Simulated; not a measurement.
CAlF: results and run times by method

CAlF has 3 atoms, and is taken here with a charge of +1 and with spin multiplicity 4, which need not be its ground state. A run at the CCSD(T)/def2-QZVPP level (184 basis functions) needed 18 s, on 4 threads of an Arm Neoverse V1. Every run below took under a minute.

Neighbour distances: Al–F 1.64 Å, Al–C 1.94 Å. Single points, run with an electronic-structure code.

Method          Basis                       Energy (hartree)  Correlation energy (hartree)  Wall time  Hardware                                            Notes
PBE             cc-pVDZ (46 functions)      −379.62761        –                             1.0 s      1 thread, Arm Neoverse V2                           unrestricted
r²SCAN          cc-pVDZ (46 functions)      −379.83085        –                             2.6 s      1 thread, Arm Neoverse V2                           unrestricted; also forces
HF              cc-pVDZ (46 functions)      −378.85704        –                             0.39 s     1 thread, Arm Neoverse V2                           unrestricted
B3LYP           cc-pVDZ (46 functions)      −379.92534        –                             1.3 s      1 thread, Arm Neoverse V2                           unrestricted
BHLYP           cc-pVDZ (46 functions)      −379.86009        –                             1.4 s      1 thread, Arm Neoverse V2                           unrestricted
CAM-B3LYP       cc-pVDZ (46 functions)      −379.86246        –                             1.5 s      1 thread, Arm Neoverse V2                           unrestricted
B2PLYP          cc-pVDZ (46 functions)      −379.68860        –                             2.5 s      1 thread, Arm Neoverse V2                           7 frozen orbitals; unrestricted
RPA@PBE         cc-pVDZ (46 functions)      −379.29457        −0.46852                      1.4 s      1 thread, Arm Neoverse V2                           7 frozen orbitals; unrestricted
SC-NEVPT2(3,6)  cc-pVDZ (46 functions)      −379.13914        –                             0.84 s     1 thread, Arm Neoverse V2                           frozen core; restricted open-shell
CCSD(T)         cc-pVDZ (46 functions)      −379.16449        −0.30744                      4.6 s      1 thread, Arm Neoverse V2                           7 frozen orbitals; unrestricted; also forces
CCSD(T)         def2-TZVPP (104 functions)  −379.31991        −0.39412                      7.5 s      1 × NVIDIA H100 + 2 threads, AMD EPYC 7R13 (Zen 3)  7 frozen orbitals; unrestricted
CCSD(T)         def2-QZVPP (184 functions)  −379.36459        −0.42592                      18 s       4 threads, Arm Neoverse V1                          7 frozen orbitals; unrestricted
CCSDT(Q)        cc-pVDZ (46 functions)      −379.16623        −0.30919                      32 s       1 thread, Arm Neoverse V2                           7 frozen orbitals; unrestricted

No ratio to PBE/cc-pVDZ is drawn for the higher levels, because of different hardware or settings or searches for a lower state. CCSDT(Q)/cc-pVDZ lies 1.74 millihartree below CCSD(T)/cc-pVDZ.

The CCSD(T)/def2-QZVPP run was launched with:
    dft run in.yaml --threads 4 --pin off --events-out ev --progress --plain --max-ram 9574MiB

Times are wall-clock times, each measured once on a shared host, where other jobs can slow it. Other jobs may have used the GPU too. The times of the program are those of a development build of December 2026. Unless noted, its times include a search for a lower state from other starts. Results belong to these settings; their convergence is not shown here.
